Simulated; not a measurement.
Zn2S2 at 8 levels of theory: results, times and hardware

Zn2S2 has 4 atoms, and is taken here with a charge of −1 and with spin multiplicity 4, which need not be its ground state. A run at the CCSD(T)/def2-SVPD level (122 basis functions) needed 24 s, on 4 threads of an Arm Neoverse N1, building on an earlier run. Every run below took under a minute.

Neighbour distances: Zn–S 2.35 Å. Single points, computed with an electronic-structure code. Settings: unrestricted; no search from other starts. Each run used 4 threads of an Arm Neoverse N1.

Method        Basis                       Energy (hartree)  Correlation energy (hartree)  Wall time  Notes
PBE-D4        def2-TZVPD (194 functions)  −4354.42360       –                             8.0 s      started from an earlier run
r²SCAN-D4     def2-TZVPD (194 functions)  −4355.21390       –                             19 s       started from an earlier run
HF            def2-TZVPD (194 functions)  −4350.77640       –                             11 s       started from an earlier run
B3LYP-D4      6-31G (80 functions)        −4354.65346       –                             4.1 s
CAM-B3LYP-D4  def2-TZVPD (194 functions)  −4355.52512       –                             20 s       started from an earlier run
PBE0-D4       def2-TZVPD (194 functions)  −4354.51635       –                             16 s       started from an earlier run
MP2           def2-TZVPD (194 functions)  −4351.92748       −1.15108                      12 s       28 frozen orbitals; started from an earlier run
CCSD(T)       def2-SVPD (122 functions)   −4350.91534       −0.87510                      24 s       28 frozen orbitals; started from an earlier run

No ratio to PBE-D4/def2-TZVPD is drawn for the higher levels, because of different settings or a start from an earlier run. The highest filled level lies above zero in at least one run, where the extra charge is then held only by the finite basis.

The CCSD(T)/def2-SVPD run was launched with:
    dft run in.yaml --threads 4 --pin off --events-out ev --progress --plain --max-ram 4787MiB

Each time is the wall time of a single run on a host shared with other jobs, which makes it rough. The program was a development build of December 2026, and later builds may differ in speed. The results hold for the settings shown, and need not be converged.
